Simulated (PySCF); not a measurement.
# Timings for CH9FGeSi2: TPSS and LC-ωPBE

CH9FGeSi2 (SMILES C[SiH]([GeH3])[SiH2]F) has 14 atoms, and is taken here as neutral and with spin multiplicity 1. A run at the LC-ωPBE/def2-SVP level (141 basis functions) took 14 s in PySCF, on 1 thread of an Arm Neoverse V1.

Neighbour distances include: Ge–Si 2.37 Å, Si–Si 2.36 Å, Si–F 1.59 Å, Si–C 1.92 Å. Single point, computed with PySCF 2.14.0 (with in-house routines). Settings: def2-SVP (141 functions); density fitting. LC-ωPBE took 14 s on 1 thread of an Arm Neoverse V1. Result: energy −2798.31370 hartree, HOMO–LUMO gap 12.13 eV, dipole 0.95 D.

Another geometry was used too. Neighbour distances include: Ge–Si 2.36 Å, Si–Si 2.32 Å, Si–F 1.62 Å, Si–C 1.91 Å. Single point, computed with PySCF 2.14.0 (with in-house routines). Settings: def2-TZVP (238 functions); density fitting. TPSS took 39 s on 1 thread of an Arm Neoverse V1. Result: energy −2799.53247 hartree, HOMO–LUMO gap 5.62 eV, dipole 1.83 D.

Each time is the wall time of a single run on a host shared with other jobs, which makes it rough. Results belong to these settings; their convergence is not shown here.
